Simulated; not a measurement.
CH9BSi at 12 levels of theory: results, times and hardware

CH9BSi has 12 atoms, and is taken here as neutral and with spin multiplicity 1. A run at the CCSD(T)/def2-TZVPP level (230 basis functions) finished in 42 s, on 4 threads of an Arm Neoverse V2.

Neighbour distances include: B–Si 2.18 Å, B–C 1.59 Å, Si–H 1.48 to 1.63 Å, C–H 1.09 Å. The geometry need not be a minimum. Single points, computed with an electronic-structure code. Each run used 4 threads of an Arm Neoverse V2.

Method     Basis                       Energy (hartree)  Correlation energy (hartree)  HOMO–LUMO gap (eV)  Wall time  Notes
BLYP-D4    def2-TZVPP (230 functions)  −357.80549        –                             –                   1.5 s
PBE-D4     def2-TZVPP (230 functions)  −357.59131        –                             –                   1.4 s
B97M-V     def2-TZVPP (230 functions)  −357.79241        –                             –                   6.0 s
r²SCAN-D4  def2-TZVPP (230 functions)  −357.78081        –                             –                   2.8 s
HF         STO-3G (28 functions)       −352.53365        –                             –                   0.10 s
B3LYP-D4   def2-TZVPP (230 functions)  −357.90341        –                             –                   1.5 s
PBE0-D4    def2-TZVPP (230 functions)  −357.64308        –                             8.62                1.8 s
ωB97M-V    def2-TZVPP (230 functions)  −357.76387        –                             –                   5.5 s
PBE-QIDH   def2-TZVPP (230 functions)  −357.54379        –                             –                   3.3 s      7 frozen orbitals
MP2        def2-QZVPP (454 functions)  −357.20700        −0.49150                      –                   14 s       7 frozen orbitals
RPA@PBE    def2-TZVPP (230 functions)  −357.53921        −0.87598                      –                   3.2 s      7 frozen orbitals
CCSD(T)    def2-TZVPP (230 functions)  −357.23917        −0.53670                      –                   42 s       7 frozen orbitals

At the same numerical settings on the same kind of machine, PBE-QIDH/def2-TZVPP took about 2.3 times as long as PBE-D4/def2-TZVPP, RPA@PBE/def2-TZVPP about 2.3 times and CCSD(T)/def2-TZVPP about 30 times. No ratio to PBE-D4/def2-TZVPP is drawn for MP2/def2-QZVPP, since the runs differ in settings.

The CCSD(T)/def2-TZVPP run was launched with:
    dft run in.yaml --threads 4 --pin off --events-out ev --progress --plain --max-ram 9574MiB

Each time is the wall time of a single run on a host shared with other jobs, which makes it rough. The times of the program are those of a development build of December 2026. Unless noted, its times include a search for a lower state from other starts. Results belong to these settings; their convergence is not shown here.
